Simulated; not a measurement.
# The cost of calculations on B2O

B2O has 3 atoms, and is taken here as neutral and with spin multiplicity 5, which need not be its ground state. A run at the CCSDT(Q)/cc-pVTZ level (90 basis functions) needed 36 s, on one NVIDIA H100 GPU and 2 threads of an AMD EPYC 7R13 (Zen 3).

Neighbour distances: B–O 1.21 Å, B–B 1.62 Å. Single points, computed with an electronic-structure code. Settings: cc-pVTZ (90 functions); unrestricted.

| Method | Energy (hartree) | Correlation energy (hartree) | Dipole (D) | Wall time | Hardware | Notes |
| --- | --- | --- | --- | --- | --- | --- |
| BLYP | −124.64152 | – | – | 5.0 s | 1 × NVIDIA H100 + 2 threads, AMD EPYC 7R13 (Zen 3) |  |
| PBE | −124.51186 | – | – | 7.0 s | 1 × NVIDIA H100 + 2 threads, AMD EPYC 7R13 (Zen 3) |  |
| r²SCAN | −124.61655 | – | 1.72 | 9.5 s | 1 × NVIDIA H100 + 2 threads, AMD EPYC 7R13 (Zen 3) | also forces |
| HF | −124.07481 | – | – | 0.94 s | 1 thread, AMD EPYC 7R13 (Zen 3) |  |
| B3LYP | −124.67693 | – | – | 6.5 s | 1 × NVIDIA H100 + 2 threads, AMD EPYC 7R13 (Zen 3) |  |
| PBE0 | −124.52696 | – | 1.71 | 4.4 s | 1 × NVIDIA H100 + 2 threads, AMD EPYC 7R13 (Zen 3) | also forces |
| ωB97M-V | −124.63024 | – | 1.83 | 6.0 s | 1 × NVIDIA H100 + 2 threads, AMD EPYC 7R13 (Zen 3) | also forces |
| B2PLYP | −124.57175 | – | – | 3.7 s | 1 × NVIDIA H100 + 2 threads, AMD EPYC 7R13 (Zen 3) | 3 frozen orbitals |
| RPA@PBE | −124.59112 | −0.54173 | – | 5.5 s | 1 × NVIDIA H100 + 2 threads, AMD EPYC 7R13 (Zen 3) | 3 frozen orbitals |
| CCSD(T) | −124.40637 | −0.33156 | – | 16 s | 1 × NVIDIA H100 + 2 threads, AMD EPYC 7R13 (Zen 3) | 3 frozen orbitals; also forces |
| CCSDT(Q) | −124.40830 | −0.33349 | – | 36 s | 1 × NVIDIA H100 + 2 threads, AMD EPYC 7R13 (Zen 3) | 3 frozen orbitals |

No ratio to PBE is drawn for the higher levels, because of different settings or searches for a lower state. CCSDT(Q) lies 1.93 millihartree below CCSD(T).

The CCSDT(Q) run was launched with `dft run in.yaml --threads 2 --pin off --events-out ev --progress --plain --max-ram 24576MiB --backend cuda --devices 0, --max-vram 18GiB`.

Each time is the wall time of a single run on a host shared with other jobs, which makes it rough. Other jobs may have used the GPU too. The times of the program are those of a development build of December 2026. Unless noted, its times include a search for a lower state from other starts. Results belong to these settings; their convergence is not shown here.
